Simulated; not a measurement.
# How long does r²SCAN take for AlSiH3O2?

AlSiH3O2 (SMILES [OH][Al]1[OH+][SiH]1) has 7 atoms, and is taken here with a charge of +1 and with spin multiplicity 2. A run at the r²SCAN-D4/def2-SVP level (79 basis functions) needed 4.5 s, on 2 threads of an Arm Neoverse V1. Every run below took under ten seconds.

Neighbour distances include: Al–Si 2.47 Å, Si–O 1.69 Å, Al–O 1.63 to 2.04 Å, Si–H 1.49 Å. Single points, computed with an electronic-structure code. Settings: unrestricted. Hardware for each run: 2 threads of an Arm Neoverse V1.
- r²SCAN-D4 (def2-SVP, 79 functions; no search from other starts): 4.5 s; energy −683.51014 hartree
- HF (STO-3G, 31 functions): 0.36 s; energy −673.86706 hartree

No cost ratio is given, since the runs differ in settings.

The r²SCAN-D4/def2-SVP run was launched with `dft run input.yaml --threads 2 --pin off --max-ram 4350MiB --events-out events.jsonl --progress --plain --runs-dir runs`.

Each time is the wall time of a single run on a shared host, where other jobs can slow it. The times of the program are those of a development build of December 2026. Unless noted, its times include a search for a lower state from other starts. Results belong to these settings; their convergence is not shown here.
